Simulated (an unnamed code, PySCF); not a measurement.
# How long does PBE0 take for C3H3F3O?

C3H3F3O (SMILES CC(=[O+])C(F)(F)F) has 10 atoms, and is taken here with a charge of +1 and with spin multiplicity 2. A run at the PBE0/def2-SVPD level (176 basis functions) finished in 6.9 s in the unnamed code, on 2 threads of an Arm Neoverse V2.

Neighbour distances: C–F 1.28 to 1.30 Å, C–O 1.17 Å, C–C 1.49 to 1.74 Å, C–H 1.10 Å. Single point, run with PySCF 2.14.0 (with in-house routines). Settings: ma-def2-TZVP (263 functions); unrestricted; density fitting; ωB97X-D3(BJ). Result: energy −490.78233 hartree.

Another geometry was used too. Neighbour distances: C–F 1.32 to 1.35 Å, C–O 1.20 Å, C–C 1.50 to 1.55 Å, C–H 1.10 Å. Single point, run with the unnamed code. Settings: def2-SVPD (176 functions); unrestricted. PBE0 took 6.9 s on 2 threads of an Arm Neoverse V2. Result: energy −489.64472 hartree.

The PBE0/def2-SVPD run was launched with `dft run input.yaml --threads 2 --pin off --max-ram 4350MiB --events-out events.jsonl --progress --plain --runs-dir runs`.

Each time is the wall time of a single run on a host shared with other jobs, which makes it rough. The times of the unnamed code are those of a development build of December 2026. Unless noted, its times include a search for a lower state from other starts. Results belong to these settings; their convergence is not shown here.
